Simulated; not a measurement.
# How long does RPA@PBE take for C10H14Cl2CrO4?

C10H14Cl2CrO4 has 31 atoms, and is taken here with a charge of −2 and with spin multiplicity 3, which need not be its ground state. A run at the RPA@PBE/def2-SVP level (333 basis functions) needed 4.9 s, on one NVIDIA H100 GPU and 2 threads of an AMD EPYC 7R13 (Zen 3), building on an earlier run. Every run below took under a minute.

Neighbour distances include: Cr–Cl 2.42 Å, Cr–O 1.96 Å, C–O 1.28 Å, C–C 1.41 to 1.51 Å. Single points, computed with an electronic-structure code. Settings: unrestricted; no search from other starts. Hardware for each run: one NVIDIA H100 GPU and 2 threads of an AMD EPYC 7R13 (Zen 3).

| Method | Basis | Energy (hartree) | Correlation energy (hartree) | Wall time | Notes |
| --- | --- | --- | --- | --- | --- |
| PBE-D4 | def2-TZVP (637 functions) | −2654.42214 | – | 4.6 s | density fitting; started from an earlier run |
| revPBE-D4 | def2-TZVP (637 functions) | −2655.43910 | – | 4.9 s | density fitting; started from an earlier run |
| r²SCAN-D4 | def2-TZVP (637 functions) | −2655.37855 | – | 7.0 s | density fitting; started from an earlier run |
| HF | 6-31G (207 functions) | −2648.33690 | – | 2.6 s |  |
| HSE06-D4 | def2-TZVP (637 functions) | −2654.45268 | – | 6.0 s | density fitting; started from an earlier run |
| PBE0-D4 | def2-TZVP (637 functions) | −2654.51280 | – | 5.5 s | density fitting; started from an earlier run |
| ωB97M-V | def2-TZVP (637 functions) | −2655.40343 | – | 17 s | density fitting; started from an earlier run |
| MP2 | def2-SVP (333 functions) | −2650.38679 | −2.60507 | 4.0 s | 29 frozen orbitals; started from an earlier run |
| RPA@PBE | def2-SVP (333 functions) | −2651.75603 | −4.27611 | 4.9 s | 29 frozen orbitals; started from an earlier run |

No ratio to PBE-D4/def2-TZVP is drawn for the higher levels, because of different settings or a start from an earlier run. The highest filled level lies above zero in at least one run, where the extra charge is then held only by the finite basis. ⟨S²⟩ of the unrestricted determinant reaches 3.18, against 2.00 for a pure spin state.

The RPA@PBE/def2-SVP run was launched with `dft run in.yaml --threads 2 --pin off --events-out ev --progress --plain --max-ram 22528MiB --backend cuda --devices 0, --max-vram 18GiB`.

Times are wall-clock times, each measured once on a host shared with other jobs, which makes it rough. Other jobs may have used the GPU too. The program was a development build of December 2026, and later builds may differ in speed. The results hold for the settings shown, and need not be converged.
